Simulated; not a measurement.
Timings for C2H3Si: PBE, CCSD(T) and more

C2H3Si (SMILES [C+]#[Si]C) has 6 atoms, and is taken here with a charge of +1 and with spin multiplicity 1. A run at the CCSD(T)/def2-TZVPP level (146 basis functions) took 1.8 min, on 2 threads of an Arm Neoverse N1. Every run below took under five minutes.

Neighbour distances: Si–C 1.83 Å, C–H 1.09 to 1.10 Å. Single points, computed with an electronic-structure code. Settings: def2-TZVPP (146 functions). Hardware for each run: 2 threads of an Arm Neoverse N1.

Method     Energy (hartree)  Correlation energy (hartree)  HOMO–LUMO gap (eV)  Wall time  Notes
PBE-D4     −366.72678        –                             –                   9.5 s
r²SCAN-D4  −366.89359        –                             –                   15 s
B3LYP-D4   −367.00502        –                             –                   17 s
PBE0-D4    −366.75143        –                             1.79                7.5 s
ωB97M-V    −366.92033        –                             –                   52 s
CCSD(T)    −366.36197        −0.45154                      –                   1.8 min    7 frozen orbitals

At the same numerical settings on the same kind of machine, r²SCAN-D4 took about 1.6 times as long as PBE-D4, ωB97M-V about 5.4 times and CCSD(T) about 11 times.

The CCSD(T) run was launched with:
    dft run in.yaml --threads 2 --pin off --events-out ev --progress --plain --max-ram 4352MiB

Times are wall-clock times, each measured once on a shared host, where other jobs can slow it. The times of the program are those of a development build of December 2026. Unless noted, its times include a search for a lower state from other starts. The results hold for the settings shown, and need not be converged.
